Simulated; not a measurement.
# The cost of calculations on C4H11AlOSi

C4H11AlOSi (SMILES [SiH3][O][Al]1[CH2]CC[CH2]1) has 18 atoms, and is taken here as neutral and with spin multiplicity 1. A run at the CCSD(T)/def2-SVP level (161 basis functions) finished in 42 s, on 4 threads of an Arm Neoverse V2. Every run below took under a minute.

Neighbour distances include: Si–O 1.66 Å, Al–O 1.72 Å, Al–C 1.97 Å, C–C 1.55 Å. Single points, run with an electronic-structure code. Each one ran with 4 threads of an Arm Neoverse V2.
- MP2 (def2-TZVPP, 393 functions; 15 frozen orbitals): 12 s; energy −764.92714 hartree, correlation energy −1.12560 hartree
- CCSD(T) (def2-SVP, 161 functions; 15 frozen orbitals): 42 s; energy −764.36344 hartree, correlation energy −1.01506 hartree

No cost ratio is given, since the runs differ in settings.

Another geometry was used too. Neighbour distances include: Si–O 1.63 Å, Al–O 1.67 Å, Al–C 2.00 Å, C–C 1.54 Å. Single point, computed with an electronic-structure code. Settings: def2-SVP (161 functions); no search from other starts. r²SCAN-D4 took 2.7 s on 4 threads of an Arm Neoverse V2. Result: energy −765.75026 hartree.

The CCSD(T)/def2-SVP run was launched with `dft run input.yaml --threads 4 --pin off --max-ram 7830MiB --events-out events.jsonl --progress --plain --runs-dir runs`.

Times are wall-clock times, each measured once on a host shared with other jobs, which makes it rough. The times of the program are those of a development build of December 2026. Unless noted, its times include a search for a lower state from other starts. Results belong to these settings; their convergence is not shown here.
